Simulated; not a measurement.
# Timings for Sn3Ge: PBE, HSE06 and more

The system is a crystal of composition Sn3Ge. A run at the HSE06 level (4 atoms, 6×6×6 k mesh) finished in 7.9 min, on 1 thread of an Intel Xeon at 2.5 GHz (Skylake/Cascade Lake). Every run below took under ten minutes.

Cell: 4 atoms, space group Fm-3m, edges of 5.245 Å, angles of 60°, 25.51 Å³ per atom. Single points with forces and stress, run with an electronic-structure code. Settings: no spin polarisation.

| Method | Basis | k mesh | Gap (eV) | Pressure (GPa) | Wall time | Hardware |
| --- | --- | --- | --- | --- | --- | --- |
| PBE | PAW, 420 eV | 6×6×6 | none | 0.3 | 1.7 s | 2 threads, Intel Xeon at 2.6 GHz (Ice Lake) |
| r²SCAN | PAW, 500 eV | 10×10×10 | none | −1.4 | 38 s | 1 thread, Intel Xeon at 2.5 GHz (Skylake/Cascade Lake) |
| HSE06 | PAW, 420 eV | 6×6×6 | none | −1.5 | 7.9 min | 1 thread, Intel Xeon at 2.5 GHz (Skylake/Cascade Lake) |

No ratio to PBE is drawn for r²SCAN or HSE06, since the runs differ in hardware and settings.

The starting cell is the same as above. Relaxations of cell and atoms, run with an electronic-structure code. Settings: a 10×10×10 k mesh; no spin polarisation. Each one ran with 1 thread of an Arm Neoverse V2.

| Method | Basis | Relaxed volume (Å³/atom) | Gap (eV) | Wall time |
| --- | --- | --- | --- | --- |
| PBE | PAW, 420 eV | 25.58 | none | 21 s |
| r²SCAN | PAW, 500 eV | 24.85 | none | 66 s |

No ratio is drawn from the two times, since the runs differ in settings.

The HSE06 run was launched with `dft run input.yaml --threads 1 --pin off --max-ram 2560MiB --backend cpu --events-out ev --progress --plain --runs-dir out`.

Times are wall-clock times, each measured once on a host shared with other jobs, which makes it rough. The times of the program are those of a development build of December 2026. Results belong to these settings; their convergence is not shown here.
